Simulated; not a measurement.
# CHGeO: results and run times by method

CHGeO (SMILES O=[C]=[GeH+]) has 4 atoms, and is taken here with a charge of +1 and with spin multiplicity 1. A run at the CCSD(T)/def2-TZVPP level (124 basis functions) needed 25 s, on 1 thread of an AMD EPYC (Zen 3). Every run below took under a minute.

Neighbour distances: Ge–C 2.29 Å, C–O 1.13 Å, Ge–H 1.60 Å. Single points, computed with an electronic-structure code. Each run used 1 thread of an AMD EPYC (Zen 3).
- PBE0 (def2-TZVPD, 140 functions; also forces): 12 s; energy −2190.24745 hartree, HOMO–LUMO gap 4.39 eV
- CCSD(T) (def2-TZVPP, 124 functions; 11 frozen orbitals): 25 s; energy −2189.03577 hartree, correlation energy −0.60495 hartree

No cost ratio is given, since the runs differ in settings. A busy host probably lengthened the run of PBE0/def2-TZVPD.

Another geometry was used too. Neighbour distances: Ge–C 2.18 Å, C–O 1.11 Å, Ge–H 1.62 Å. Single point, run with an electronic-structure code. Settings: def2-SVP (65 functions); no search from other starts. r²SCAN-D4 took 2.5 s on 1 thread of an AMD EPYC (Zen 3). Result: energy −2190.16802 hartree.

The CCSD(T)/def2-TZVPP run was launched with `dft run input.yaml --threads 1 --pin off --max-ram 2610MiB --events-out events.jsonl --progress --plain --runs-dir runs`.

Times are wall-clock times, each measured once on a shared host, where other jobs can slow it. The program was a development build of December 2026, and later builds may differ in speed. Unless noted, its times include a search for a lower state from other starts. The results hold for the settings shown, and need not be converged.
